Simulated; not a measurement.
# Timings for CBr3Cl: HF and r²SCAN

CBr3Cl (SMILES Br[Cl+][C-](Br)Br) has 5 atoms, and is taken here as neutral and with spin multiplicity 1. A run at the r²SCAN-D4/def2-SVP level (128 basis functions) finished in 2.9 s, on 2 threads of an Arm Neoverse V2.

Neighbour distances: Br–Cl 2.61 Å, C–Br 1.88 Å, C–Cl 1.64 Å. Single points, run with an electronic-structure code. Each run used 2 threads of an Arm Neoverse V2.

| Method | Basis | Energy (hartree) | Wall time | Notes |
| --- | --- | --- | --- | --- |
| r²SCAN-D4 | def2-SVP (128 functions) | −8219.50000 | 2.9 s | no search from other starts |
| HF | STO-3G (68 functions) | −8125.76028 | 0.96 s |  |

No cost ratio is given, since the runs differ in settings.

The r²SCAN-D4/def2-SVP run was launched with `dft run input.yaml --threads 2 --pin off --max-ram 4350MiB --events-out events.jsonl --progress --plain --runs-dir runs`.

Times are wall-clock times, each measured once on a shared host, where other jobs can slow it. The times of the program are those of a development build of December 2026. Unless noted, its times include a search for a lower state from other starts. Results belong to these settings; their convergence is not shown here.
